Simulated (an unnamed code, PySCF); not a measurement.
# How long does CCSD(T) take for C4H9AlFN?

C4H9AlFN (SMILES C=[C]([AlH][F])N(C)C) has 16 atoms, and is taken here as neutral and with spin multiplicity 1. A run at the CCSD(T)/def2-SVP level (147 basis functions) took 23 s in the unnamed code, on 4 threads of an Arm Neoverse V2.

Neighbour distances include: Al–F 1.68 Å, Al–C 1.94 Å, C–N 1.38 to 1.45 Å, C–C 1.37 Å. Single points, computed with the unnamed code. Each one ran with 4 threads of an Arm Neoverse V2.

| Method | Basis | Energy (hartree) | Correlation energy (hartree) | Wall time | Notes |
| --- | --- | --- | --- | --- | --- |
| MP2 | def2-TZVPP (354 functions) | −553.90514 | −1.21669 | 7.2 s | 11 frozen orbitals |
| CCSD(T) | def2-SVP (147 functions) | −553.31056 | −1.06709 | 23 s | 11 frozen orbitals |

No cost ratio is given, since the runs differ in settings.

Another geometry was used too. Neighbour distances include: Al–F 1.65 Å, Al–C 1.98 Å, C–N 1.38 to 1.44 Å, C–C 1.35 Å. NMR calculation with field gradients, a triplet excitation and fields on a grid, run with PySCF 2.14.0 (with in-house routines). Settings: pcSseg-1 (171 functions); density fitting; PBE0. Result: mean C shielding 99.8 ppm, mean H shielding 28.26 ppm, HOMO–LUMO gap 4.75 eV.

Another geometry was used too. Neighbour distances include: Al–F 1.65 Å, Al–C 1.98 Å, C–N 1.37 to 1.44 Å, C–C 1.35 Å. Single point, run with the unnamed code. Settings: def2-SVP (147 functions); no search from other starts. r²SCAN-D4 took 1.8 s on 4 threads of an Arm Neoverse V2. Result: energy −554.39073 hartree.

The CCSD(T)/def2-SVP run was launched with `dft run input.yaml --threads 4 --pin off --max-ram 7830MiB --events-out events.jsonl --progress --plain --runs-dir runs`.

Each time is the wall time of a single run on a host shared with other jobs, which makes it rough. The times of the unnamed code are those of a development build of December 2026. Unless noted, its times include a search for a lower state from other starts. The results hold for the settings shown, and need not be converged.
